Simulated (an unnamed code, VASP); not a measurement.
# Mg2HfSe4: results and run times by method

The system is a crystal of composition Mg2HfSe4. A relaxation of cell and atoms at the r²SCAN+rVV10 level (7 atoms, 4×4×4 k mesh) took 63 min in VASP, with 1 MPI rank on an AMD EPYC (Zen 5).

Starting cell: 7 atoms, space group P-42m, edges of 5.862, 5.862 and 5.684 Å, angles of 90°, 27.91 Å³ per atom. Relaxation of cell and atoms, run with VASP 6.6.1. Settings: plane waves to 660 eV with PAW (Hf_pv, Mg, Se); a 4×4×4 k mesh; no spin polarisation. r²SCAN+rVV10 took 63 min with 1 MPI rank on an AMD EPYC (Zen 5). Result: relaxed volume 28.08 Å³/atom, gap 2.80 eV.

The time of r²SCAN+rVV10 includes a first relaxation with PBE, which took 9.3 min.

Starting cell: 7 atoms, space group P1, edges of 5.830, 5.919 and 5.630 Å, angles of 91.8°, 90.2° and 89.1°, 27.73 Å³ per atom. Relaxation of cell and atoms, computed with the unnamed code. Settings: plane waves to 420 eV with PAW; a 4×4×4 k mesh; no spin polarisation; PBEsol. Result: relaxed volume 27.96 Å³/atom, gap 2.33 eV.

Each step of the r²SCAN+rVV10 run was launched with `mpirun -np 1 vasp_std > vasp.out`.

Each time is the wall time of a single run on a host shared with other jobs, which makes it rough. The unnamed code was a development build of December 2026. Gaps are read on the k mesh, which can miss the band edges. The results hold for the settings shown, and need not be converged.
